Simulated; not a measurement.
CCl3F3Ge at 8 levels of theory: results, times and hardware

CCl3F3Ge has 8 atoms, and is taken here with a charge of +1 and with spin multiplicity 2. A run at the CCSD(T)/def2-TZVPP level (298 basis functions) took 1.7 min, on one NVIDIA H100 GPU and 2 threads of an AMD EPYC 7R13 (Zen 3).

Neighbour distances: Ge–Cl 2.12 Å, Ge–C 2.01 Å, C–F 1.33 Å. Single points, computed with an electronic-structure code. Settings: unrestricted. Each one ran with one NVIDIA H100 GPU and 2 threads of an AMD EPYC 7R13 (Zen 3).

Method     Basis                       Energy (hartree)  Correlation energy (hartree)  Wall time  Notes
PBE-D4     def2-TZVPP (298 functions)  −3793.98636       –                             27 s
r²SCAN-D4  def2-TZVPP (298 functions)  −3794.92965       –                             36 s
B3LYP-D4   def2-TZVPP (298 functions)  −3795.24655       –                             44 s
PBE0-D4    def2-TZVPP (298 functions)  −3794.12012       –                             26 s
ωB97M-V    def2-TZVPP (298 functions)  −3794.88549       –                             24 s
B2PLYP     def2-TZVPP (298 functions)  −3794.20055       –                             24 s       28 frozen orbitals
MP2        def2-QZVPP (527 functions)  −3792.11056       −2.06501                      57 s       28 frozen orbitals
CCSD(T)    def2-TZVPP (298 functions)  −3791.73505       −1.78440                      1.7 min    28 frozen orbitals

No ratio to PBE-D4/def2-TZVPP is drawn for the higher levels, because of different settings or searches for a lower state. A busy host probably lengthened several of these runs.

The CCSD(T)/def2-TZVPP run was launched with:
    dft run in.yaml --threads 2 --pin off --events-out ev --progress --plain --max-ram 32768MiB --backend cuda --devices 0, --max-vram 18GiB

Each time is the wall time of a single run on a shared host, where other jobs can slow it. Other jobs may have used the GPU too. The times of the program are those of a development build of December 2026. Unless noted, its times include a search for a lower state from other starts. Results belong to these settings; their convergence is not shown here.
